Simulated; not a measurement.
CH4F3GaO: results and run times by method

CH4F3GaO (SMILES C[OH+][Ga-]([F])([F])[F]) has 10 atoms, and is taken here as neutral and with spin multiplicity 3, which need not be its ground state. A run at the PBE0/def2-SVPD level (182 basis functions) finished in 40 s, on 2 threads of an Arm Neoverse V1.

Neighbour distances include: Ga–F 1.74 to 1.76 Å, Ga–O 2.02 Å, C–O 1.43 Å, O–H 0.97 Å. Single point, run with an electronic-structure code. Settings: def2-SVPD (182 functions); unrestricted. PBE0 took 40 s on 2 threads of an Arm Neoverse V1. Result: energy −2338.78055 hartree.

Another geometry was used too. Neighbour distances include: Ga–F 1.73 to 1.74 Å, Ga–O 2.05 Å, C–O 1.43 Å, O–H 0.97 Å. Single point, run with an electronic-structure code. Settings: def2-SVP (122 functions); unrestricted; no search from other starts. r²SCAN-D4 took 12 s on 2 threads of an Arm Neoverse V1. Result: energy −2339.22779 hartree.

The PBE0/def2-SVPD run was launched with:
    dft run input.yaml --threads 2 --pin off --max-ram 5220MiB --events-out events.jsonl --progress --plain --runs-dir runs

Each time is the wall time of a single run on a shared host, where other jobs can slow it. The times of the program are those of a development build of December 2026. Unless noted, its times include a search for a lower state from other starts. Results belong to these settings; their convergence is not shown here.
